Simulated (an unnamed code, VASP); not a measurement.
# How long does G₀W₀@PBE take for BeCl2?

The system is a crystal of composition BeCl2. A run at the G₀W₀@PBE level (3 atoms, 6×6×6 k mesh) took 12 min in the unnamed code, on 2 threads of an Arm Neoverse V1.

Cell: 3 atoms, space group R3m, edges of 6.309 Å, angles of 29.3°, 17.72 Å³ per atom. Single points, run with the unnamed code. Settings: no spin polarisation.

| Method | Basis | k mesh | Gap (eV) | Pressure (GPa) | Largest force (eV/Å) | Wall time | Hardware | Notes |
| --- | --- | --- | --- | --- | --- | --- | --- | --- |
| PBE | PAW, 420 eV | 6×6×6 | 4.31 | 1.5 | 0.054 | 1.2 s | 4 threads, Arm Neoverse N1 | also forces and stress |
| r²SCAN | PAW, 500 eV | 10×10×10 | 4.86 | 0.8 | 0.041 | 14 s | 2 threads, Arm Neoverse V1 | also forces, stress, bands on a path and fields on a grid |
| HSE06 | PAW, 420 eV | 6×6×6 | 5.52 | 0.1 | 0.212 | 93 s | 2 threads, Arm Neoverse V1 | also forces, stress and bands on a path |
| PBE0 | PAW, 420 eV | 6×6×6 | 6.27 | 0.1 | 0.202 | 94 s | 2 threads, Arm Neoverse V1 | also forces, stress and bands on a path |
| G₀W₀@HSE06 | PAW, 420 eV | 6×6×6 | 6.83 | – | – | 15 min | 2 threads, Arm Neoverse V1 | 199 empty bands; screening to 140 eV; contour deformation |
| G₀W₀@LDA | PAW, 420 eV | 6×6×6 | 6.23 | – | – | 11 min | 2 threads, Arm Neoverse V1 | 199 empty bands; screening to 140 eV; contour deformation |
| G₀W₀@PBE | PAW, 420 eV | 6×6×6 | 6.33 | – | – | 12 min | 2 threads, Arm Neoverse V1 | 199 empty bands; screening to 140 eV; contour deformation |

No ratio to PBE is drawn for the higher levels, since the runs differ in hardware and settings. The gap is 1.21 eV wider with HSE06 than with PBE. The 6.83 eV of G₀W₀@HSE06 is a quasiparticle gap; its starting point has 5.52 eV.

The cell is the same as above. Single points with forces and stress, computed with VASP 6.6.1. Settings: no spin polarisation.

| Method | Basis | k mesh | Gap (eV) | Pressure (GPa) | Largest force (eV/Å) | Hardware | Notes |
| --- | --- | --- | --- | --- | --- | --- | --- |
| PBE | PAW (Be, Cl), 520 eV | 10×10×10 | 4.33 | 1.3 | 0.058 | 1 MPI rank, Intel Xeon Platinum 8488C (Sapphire Rapids) |  |
| r²SCAN | PAW (Be, Cl), 520 eV | 10×10×10 | 4.88 | 0.5 | 0.058 | 1 MPI rank, Intel Xeon Platinum 8488C (Sapphire Rapids) | also fields on a grid |
| r²SCANh | PAW (Be, Cl), 580 eV | 6×6×6 | 5.58 | 0.3 | 0.099 | 4 MPI ranks, AMD EPYC 9R14 (Zen 4) |  |

From PBE to r²SCAN the gap goes from 4.33 to 4.88 eV.

Starting cell: 3 atoms, space group R3m, edges of 6.367 Å, angles of 28.9°, 17.75 Å³ per atom. Relaxations of cell and atoms, run with the unnamed code. Settings: an 8×8×8 k mesh; no spin polarisation. Each one ran with 2 threads of an Arm Neoverse V1.

| Method | Basis | Relaxed volume (Å³/atom) | Gap (eV) | Wall time | Notes |
| --- | --- | --- | --- | --- | --- |
| PBE-D4 | PAW, 420 eV | 17.94 | 4.32 | 12 s |  |
| r²SCAN+rVV10 | PAW, 500 eV | 17.72 | 4.81 | 45 s | also fields on a grid |

No ratio is drawn from the two times, since the runs differ in settings.

The G₀W₀@PBE run was launched with `dft run input.yaml --threads 2 --pin off --max-ram 3686MiB --backend cpu --events-out ev --progress --plain --runs-dir out`.

Times are wall-clock times, each measured once on a shared host, where other jobs can slow it. The times of the unnamed code are those of a development build of December 2026. Gaps are read on the k mesh, which can miss the band edges. The results hold for the settings shown, and need not be converged.
